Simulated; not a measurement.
# The cost of calculations on C4H5BCl2O

C4H5BCl2O (SMILES CC1OC=C1B(Cl)Cl) has 13 atoms, and is taken here as neutral and with spin multiplicity 1. A run at the r²SCAN-D4/def2-SVP level (145 basis functions) took 2.1 s, on 4 threads of an Arm Neoverse V2.

Neighbour distances include: B–Cl 1.73 Å, C–O 1.35 to 1.46 Å, C–C 1.36 to 1.52 Å, B–C 1.51 Å. Single points, run with an electronic-structure code. Each one ran with 4 threads of an Arm Neoverse V2.

| Method | Basis | Energy (hartree) | Wall time | Notes |
| --- | --- | --- | --- | --- |
| r²SCAN-D4 | def2-SVP (145 functions) | −1175.27806 | 2.1 s | no search from other starts |
| HF | STO-3G (53 functions) | −1159.95821 | 0.22 s |  |

No cost ratio is given, since the runs differ in settings.

The r²SCAN-D4/def2-SVP run was launched with `dft run input.yaml --threads 4 --pin off --max-ram 7830MiB --events-out events.jsonl --progress --plain --runs-dir runs`.

Each time is the wall time of a single run on a shared host, where other jobs can slow it. The times of the program are those of a development build of December 2026. Unless noted, its times include a search for a lower state from other starts. The results hold for the settings shown, and need not be converged.
